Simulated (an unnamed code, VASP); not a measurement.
# Timings for In11Se12: LDA, HSE06 and more

The system is a supercell of composition In11Se12 with a charge of −1 per cell. A run at the HSE06 level (23 atoms, 1×1×1 shifted k mesh) took 11 min in VASP, with 1 MPI rank on an Intel Xeon.

Cell: 23 atoms, edges of 7.947, 11.921 and 8.447 Å, angles of 76.4°, 76.4° and 60°, 29.00 Å³ per atom. Single points with forces and stress, computed with VASP 6.6.1. Settings: a 1×1×1 shifted k mesh; no spin polarisation; symmetry off. Hardware for each run: 1 MPI rank on an Intel Xeon.
- LDA (plane waves to 400 eV with PAW (In_d, Se)): 96 s; largest force 0.122 eV/Å
- r²SCAN (plane waves to 440 eV with PAW (In_d, Se)): 7.8 min; largest force 0.232 eV/Å
- HSE06 (plane waves to 400 eV with PAW (In_d, Se); PRECFOCK = Fast): 11 min; largest force 0.254 eV/Å

No ratio to LDA is drawn for r²SCAN or HSE06, because of different settings or possibly different loads on the hosts. The times of r²SCAN and HSE06 include a first step with PBE, which took 1.8 min and 99 s.

The cell is the same as above. Single points with forces, computed with the unnamed code. Settings: a 1×1×1 shifted k mesh; no spin polarisation.
- LDA (plane waves to 420 eV with PAW (an earlier set)) on 8 threads of an Arm Neoverse V2: gap 1.46 eV, largest force 0.152 eV/Å
- r²SCAN (plane waves to 500 eV with PAW (an earlier set)) on 8 threads of an Arm Neoverse V2: gap 1.83 eV, largest force 0.246 eV/Å
- r²SCAN (plane waves to 500 eV with PAW (an earlier set)) on one NVIDIA H100 GPU and 2 threads of an AMD EPYC 7R13 (Zen 3): gap 1.83 eV, largest force 0.246 eV/Å

No ratio to LDA is drawn for r²SCAN (CPU) or r²SCAN (GPU), since the runs differ in hardware or settings.

Each step of the HSE06 run was launched with `mpirun -np 1 vasp_std > vasp.out`.

Times are wall-clock times, each measured once on a host shared with other jobs, which makes it rough. The unnamed code was a development build of December 2026. Gaps lie between the cell's highest filled and lowest empty level on the k mesh. The 1×1×1 mesh is coarse, and a denser one would cost more. Results belong to these settings; their convergence is not shown here.
